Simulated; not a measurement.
# Timings for CH5SSi: PBE, CCSD(T) and more

CH5SSi has 8 atoms, and is taken here with a charge of −1 and with spin multiplicity 1. A run at the CCSD(T)/def2-TZVPPD level (221 basis functions) finished in 73 s, on 2 threads of an Arm Neoverse V2.

Neighbour distances: C–S 1.83 Å, Si–C 1.85 Å, Si–H 1.49 to 1.53 Å, C–H 1.10 Å. Single points, run with an electronic-structure code. Settings: def2-TZVPPD (221 functions). Each one ran with 2 threads of an Arm Neoverse V2.
- PBE-D4: 3.0 s; energy −728.48877 hartree
- r²SCAN-D4: 6.0 s; energy −728.78480 hartree
- B3LYP-D4: 4.2 s; energy −728.92342 hartree
- PBE0-D4: 3.8 s; energy −728.55654 hartree, HOMO–LUMO gap 4.06 eV
- ωB97M-V: 13 s; energy −728.79058 hartree
- CCSD(T) (11 frozen orbitals): 73 s; energy −727.85564 hartree, correlation energy −0.56889 hartree

At the same numerical settings on the same kind of machine, r²SCAN-D4 took about 2.0 times as long as PBE-D4, ωB97M-V about 4.2 times and CCSD(T) about 24 times.

The CCSD(T) run was launched with `dft run in.yaml --threads 2 --pin off --events-out ev --progress --plain --max-ram 4352MiB`.

Times are wall-clock times, each measured once on a host shared with other jobs, which makes it rough. The program was a development build of December 2026, and later builds may differ in speed. Unless noted, its times include a search for a lower state from other starts. Results belong to these settings; their convergence is not shown here.
